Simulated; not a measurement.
# The cost of calculations on Pd2Se3

Pd2Se3 has 5 atoms, and is taken here as neutral and with spin multiplicity 1. A run at the CCSD(T)/def2-SVP level (158 basis functions) needed 10 min, on 4 threads of an Arm Neoverse N1, building on an earlier run.

Neighbour distances: Pd–Pd 2.66 Å, Pd–Se 2.25 to 2.42 Å. Single points, computed with an electronic-structure code. Settings: no search from other starts. Hardware for each run: 4 threads of an Arm Neoverse N1.

| Method | Basis | Energy (hartree) | Correlation energy (hartree) | HOMO–LUMO gap (eV) | Dipole (D) | Wall time | Notes |
| --- | --- | --- | --- | --- | --- | --- | --- |
| LDA | def2-TZVP (224 functions) | −7449.94300 | – | – | – | 7.0 s | core potential; started from an earlier run |
| PBE-D4 | def2-TZVP (224 functions) | −7459.57964 | – | – | 2.86 | 13 s | core potential; started from an earlier run; also forces |
| r²SCAN-D4 | def2-TZVP (224 functions) | −7460.64542 | – | – | – | 24 s | core potential; started from an earlier run |
| HF | STO-3G (108 functions) | −16899.41249 | – | 7.38 | – | 21 s |  |
| LC-ωPBE | def2-TZVP (224 functions) | −7459.51701 | – | 5.40 | – | 33 s | core potential; started from an earlier run |
| PBE0-D4 | def2-TZVP (224 functions) | −7459.67668 | – | 1.03 | – | 65 s | core potential; started from an earlier run |
| r²SCANh-D4 | def2-TZVP (224 functions) | −7460.57127 | – | 0.19 | – | 41 s | core potential; started from an earlier run |
| MP2 | def2-TZVP (224 functions) | −7455.49776 | −1.96204 | – | – | 1.8 min | 27 frozen orbitals; core potential; started from an earlier run |
| CCSD(T) | def2-SVP (158 functions) | −7454.18158 | −1.60332 | – | – | 10 min | 27 frozen orbitals; core potential; started from an earlier run |

No ratio to PBE-D4/def2-TZVP is drawn for the higher levels, since the runs differ in settings. The T1 diagnostic reaches 0.095, so coupled cluster is less dependable here than usual.

The CCSD(T)/def2-SVP run was launched with `dft run in.yaml --threads 4 --pin off --events-out ev --progress --plain --max-ram 4787MiB`.

Each time is the wall time of a single run on a host shared with other jobs, which makes it rough. The program was a development build of December 2026, and later builds may differ in speed. Results belong to these settings; their convergence is not shown here.
